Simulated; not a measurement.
# What r²SCAN and CCSD(T) cost for CCuNP

CCuNP has 4 atoms, and is taken here with a charge of +1 and with spin multiplicity 1. A run at the CCSD(T)/def2-TZVP level (144 basis functions) took 86 s, on 1 thread of an Arm Neoverse V1. Every run below took under five minutes.

Neighbour distances: Cu–N 1.83 Å, C–P 1.67 Å, C–N 1.18 Å. Single points, run with an electronic-structure code. Hardware for each run: 1 thread of an Arm Neoverse V1.
- r²SCAN-D4 (def2-SVP, 77 functions; no search from other starts): 18 s; energy −2073.86626 hartree
- HF (STO-3G, 37 functions): 5.7 s; energy −2048.14145 hartree

No cost ratio is given, since the runs differ in settings.

Another geometry was used too. Neighbour distances: Cu–N 1.80 Å, C–P 1.69 Å, C–N 1.20 Å. Single point, computed with an electronic-structure code. Settings: def2-TZVP (144 functions). CCSD(T) (12 frozen orbitals) took 86 s on 1 thread of an Arm Neoverse V1. Result: energy −2072.80114 hartree, correlation energy −1.07433 hartree.

Another geometry was used too. Neighbour distances: Cu–N 1.82 Å, C–P 1.72 Å, C–N 1.18 Å. Single point, run with an electronic-structure code. Settings: def2-TZVPD (165 functions). PBE0 took 6.0 s on 1 thread of an Arm Neoverse V1. Result: energy −2073.93673 hartree.

The CCSD(T)/def2-TZVP run was launched with `dft run input.yaml --threads 1 --pin off --max-ram 2610MiB --events-out events.jsonl --progress --plain --runs-dir runs`.

Each time is the wall time of a single run on a shared host, where other jobs can slow it. The program was a development build of December 2026, and later builds may differ in speed. Unless noted, its times include a search for a lower state from other starts. The results hold for the settings shown, and need not be converged.
